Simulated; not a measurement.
# Li4Ti5O12 at 2 levels of theory: results, times and hardware

The system is a periodic cell of composition Li4Ti5O12. A relaxation of cell and atoms at the r²SCAN level (42 atoms, 4×6×6 k mesh) took 1.8 h, on 4 threads of an Arm Neoverse N1.

Starting cell: 42 atoms, space group C2/m, edges of 17.734, 5.911 and 5.911 Å, angles of 60°, 10.43 Å³ per atom. Relaxations of cell and atoms, run with an electronic-structure code. Further output: fields on a grid. Settings: a 4×6×6 k mesh; no spin polarisation.
- PBEsol (plane waves to 420 eV with PAW): 32 min on 4 threads of an Intel Xeon Platinum 8175M (Skylake); relaxed volume 10.29 Å³/atom, gap 2.20 eV
- r²SCAN (plane waves to 500 eV with PAW): 1.8 h on 4 threads of an Arm Neoverse N1; relaxed volume 10.37 Å³/atom, gap 2.56 eV

No cost ratio is given, since the runs differ in hardware and settings.

The r²SCAN run was launched with `dft run input.yaml --threads 4 --pin off --max-ram 14336MiB --backend cpu --events-out ev --progress --plain --runs-dir out`.

Times are wall-clock times, each measured once on a shared host, where other jobs can slow it. The times of the program are those of a development build of December 2026. Gaps are read on the k mesh, which can miss the band edges. Results belong to these settings; their convergence is not shown here.
